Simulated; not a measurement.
# Sr3S4 at 5 levels of theory: results, times and hardware

Sr3S4 has 7 atoms, and is taken here with a charge of −1 and with spin multiplicity 2. A run at the MP2/def2-TZVPD level (283 basis functions) needed 17 s, on 4 threads of an AMD EPYC 7B13 (Zen 3), building on an earlier run. Every run below took under a minute.

Neighbour distances: Sr–Sr 3.78 to 3.86 Å, Sr–S 2.78 to 2.88 Å. Single points, computed with an electronic-structure code. Settings: def2-TZVPD (283 functions); unrestricted; no search from other starts; core potential; started from an earlier run. Each one ran with 4 threads of an AMD EPYC 7B13 (Zen 3).
- PBE-D4 (also forces): 13 s; energy −1684.71916 hartree
- r²SCAN-D4: 31 s; energy −1685.33477 hartree
- PBE0-D4: 40 s; energy −1684.81276 hartree
- B2PLYP (20 frozen orbitals): 35 s; energy −1684.62975 hartree
- MP2 (20 frozen orbitals): 17 s; energy −1682.84221 hartree, correlation energy −1.19360 hartree

No ratio to PBE-D4 is drawn for the higher levels, since the runs differ in settings.

The MP2 run was launched with `dft run in.yaml --threads 4 --pin off --events-out ev --progress --plain --max-ram 4787MiB`.

Each time is the wall time of a single run on a host shared with other jobs, which makes it rough. The program was a development build of December 2026, and later builds may differ in speed. Results belong to these settings; their convergence is not shown here.
